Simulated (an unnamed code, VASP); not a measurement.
# What r²SCAN cost for TiMn2Al

The system is a crystal of composition TiMn2Al. A relaxation of cell and atoms at the r²SCAN level (4 atoms, 14×14×14 k mesh) finished in 4.8 min in the unnamed code, on 1 thread of an Arm Neoverse V1.

Starting cell: 4 atoms, space group Fm-3m, edges of 4.209 Å, angles of 60°, 13.18 Å³ per atom. Relaxation of cell and atoms, computed with the unnamed code. Further output: populations. Settings: plane waves to 500 eV with PAW; a 14×14×14 k mesh; spin-polarised. r²SCAN took 4.8 min on 1 thread of an Arm Neoverse V1. Result: relaxed volume 13.38 Å³/atom, no gap, net moment 3.26 μB.

The cell is the same as at the start above. Single point with populations, computed with VASP 6.6.1. Settings: plane waves to 500 eV with PAW (Al, Mn_pv, Ti_sv); a 6×6×6 k mesh; spin-polarised; PBE. Result: no gap, pressure −0.1 GPa, net moment 2.97 μB.

The r²SCAN run was launched with `dft run input.yaml --threads 1 --pin off --max-ram 2560MiB --backend cpu --events-out ev --progress --plain --runs-dir out`.

Times are wall-clock times, each measured once on a host shared with other jobs, which makes it rough. The times of the unnamed code are those of a development build of December 2026. With spin, its times can include a search for a lower state. Some runs may not have reached the lowest state. The results hold for the settings shown, and need not be converged.
